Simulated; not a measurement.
# The cost of calculations on Ir2O3

Ir2O3 has 5 atoms, and is taken here as neutral and with spin multiplicity 1. A run at the CCSD(T)/def2-TZVP level (173 basis functions) took 4.3 min, on 4 threads of an Arm Neoverse V1, building on an earlier run. Every run below took under five minutes.

Neighbour distances: Ir–Ir 2.66 Å, Ir–O 1.70 to 1.86 Å. Single points, computed with an electronic-structure code. Settings: def2-TZVP (173 functions); no search from other starts; core potential; started from an earlier run. Hardware for each run: 4 threads of an Arm Neoverse V1.

| Method | Energy (hartree) | Correlation energy (hartree) | HOMO–LUMO gap (eV) | Dipole (D) | Wall time | Notes |
| --- | --- | --- | --- | --- | --- | --- |
| LDA | −432.60651 | – | 0.11 | – | 1.1 s |  |
| PBE-D4 | −434.34923 | – | 0.14 | 0.95 | 2.3 s | also forces |
| r²SCAN-D4 | −434.43265 | – | 0.34 | – | 4.5 s |  |
| HSE06-D4 | −434.13524 | – | 1.12 | – | 2.7 s |  |
| PBE0-D4 | −434.14377 | – | 1.88 | – | 5.5 s |  |
| B2PLYP | −433.95253 | – | – | – | 6.0 s | 3 frozen orbitals |
| RPA@PBE | −433.65102 | −2.40546 | – | – | 17 s | 3 frozen orbitals |
| CCSD(T) | −433.12651 | −1.70917 | – | – | 4.3 min | 3 frozen orbitals |

No ratio to PBE-D4 is drawn for the higher levels, since the runs differ in settings.

The CCSD(T) run was launched with `dft run in.yaml --threads 4 --pin off --events-out ev --progress --plain --max-ram 4787MiB`.

Times are wall-clock times, each measured once on a host shared with other jobs, which makes it rough. The program was a development build of December 2026, and later builds may differ in speed. Results belong to these settings; their convergence is not shown here.
